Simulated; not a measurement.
How long does RPA@PBE take for Ti2H3?

Ti2H3 has 5 atoms, and is taken here with a charge of +1 and with spin multiplicity 3, which need not be its ground state. A run at the RPA@PBE/def2-TZVP level (108 basis functions) finished in 3.7 s, on 4 threads of an Arm Neoverse V1, building on an earlier run. Every run below took under a minute.

Neighbour distances: Ti–Ti 2.40 Å, Ti–H 1.83 to 1.87 Å. Single points, run with an electronic-structure code. Settings: def2-TZVP (108 functions); unrestricted; started from an earlier run. Each run used 4 threads of an Arm Neoverse V1.

Method     Energy (hartree)  Correlation energy (hartree)  Wall time  Notes
LDA        −1696.29291       –                             1.1 s      no search from other starts
PBE-D4     −1699.95507       –                             5.5 s      no search from other starts
B97M-V     −1699.96981       –                             24 s       no search from other starts
r²SCAN-D4  −1700.32743       –                             12 s       no search from other starts
HF         −1698.34371       –                             2.3 s      no search from other starts
HSE06-D4   −1699.96785       –                             6.5 s      no search from other starts
PBE0-D4    −1699.98521       –                             45 s
MP2        −1698.90244       −0.55873                      4.2 s      10 frozen orbitals; no search from other starts
RPA@PBE    −1699.29269       −1.26676                      3.7 s      10 frozen orbitals; no search from other starts

No ratio to PBE-D4 is drawn for the higher levels, because of different settings or a start from an earlier run. ⟨S²⟩ of the unrestricted determinant reaches 2.95, against 2.00 for a pure spin state.

The RPA@PBE run was launched with:
    dft run in.yaml --threads 4 --pin off --events-out ev --progress --plain --max-ram 3916MiB

Times are wall-clock times, each measured once on a shared host, where other jobs can slow it. The times of the program are those of a development build of December 2026. Unless noted, its times include a search for a lower state from other starts. The results hold for the settings shown, and need not be converged.
